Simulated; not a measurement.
# The cost of calculations on CH6NSi

CH6NSi has 9 atoms, and is taken here with a charge of +1 and with spin multiplicity 1. A run at the CCSD(T)/def2-TZVPP level (188 basis functions) finished in 30 s, on 2 threads of an Arm Neoverse V2. Every run below took under a minute.

Neighbour distances include: Si–C 1.71 Å, C–N 1.47 Å, Si–H 1.47 Å, N–H 1.02 Å. Single points, computed with an electronic-structure code. Settings: def2-TZVPP (188 functions). Each run used 2 threads of an Arm Neoverse V2.

| Method | Energy (hartree) | Correlation energy (hartree) | HOMO–LUMO gap (eV) | Wall time | Notes |
| --- | --- | --- | --- | --- | --- |
| PBE-D4 | −385.41992 | – | – | 1.6 s |  |
| r²SCAN-D4 | −385.60558 | – | – | 3.3 s |  |
| B3LYP-D4 | −385.72549 | – | – | 2.4 s |  |
| PBE0-D4 | −385.45692 | – | 5.74 | 2.2 s |  |
| ωB97M-V | −385.61679 | – | – | 7.0 s |  |
| CCSD(T) | −385.04871 | −0.55285 | – | 30 s | 7 frozen orbitals |

With matching settings and hardware, r²SCAN-D4 took about 2.1 times as long as PBE-D4, ωB97M-V about 4.5 times and CCSD(T) about 19 times.

The CCSD(T) run was launched with `dft run in.yaml --threads 2 --pin off --events-out ev --progress --plain --max-ram 4352MiB`.

Each time is the wall time of a single run on a shared host, where other jobs can slow it. The times of the program are those of a development build of December 2026. Unless noted, its times include a search for a lower state from other starts. The results hold for the settings shown, and need not be converged.
